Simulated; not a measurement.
# How long does CCSD(T) take for C3H9GeNO?

C3H9GeNO (SMILES [NH2][GeH]1[CH2]CC[O]1) has 15 atoms, and is taken here as neutral and with spin multiplicity 1. A run at the CCSD(T)/def2-SVP level (147 basis functions) needed 40 s, on 4 threads of an Arm Neoverse V1. Every run below took under a minute.

Neighbour distances include: Ge–O 1.82 Å, Ge–N 1.83 Å, Ge–C 1.97 Å, C–O 1.41 Å. Single points, run with an electronic-structure code. Hardware for each run: 4 threads of an Arm Neoverse V1.
- MP2 (def2-TZVPP, 329 functions; 14 frozen orbitals): 9.6 s; energy −2324.87935 hartree, correlation energy −1.22188 hartree
- CCSD(T) (def2-SVP, 147 functions; 14 frozen orbitals): 40 s; energy −2324.18547 hartree, correlation energy −1.08510 hartree

No ratio is drawn from the two times, since the runs differ in settings.

Another geometry was used too. Neighbour distances include: Ge–O 1.79 Å, Ge–N 1.82 Å, Ge–C 1.99 Å, C–O 1.41 Å. Single point, computed with an electronic-structure code. Settings: def2-SVP (147 functions); no search from other starts. r²SCAN-D4 took 2.3 s on 4 threads of an Arm Neoverse V1. Result: energy −2326.14724 hartree.

The CCSD(T)/def2-SVP run was launched with `dft run input.yaml --threads 4 --pin off --max-ram 7830MiB --events-out events.jsonl --progress --plain --runs-dir runs`.

Each time is the wall time of a single run on a host shared with other jobs, which makes it rough. The times of the program are those of a development build of December 2026. Unless noted, its times include a search for a lower state from other starts. Results belong to these settings; their convergence is not shown here.
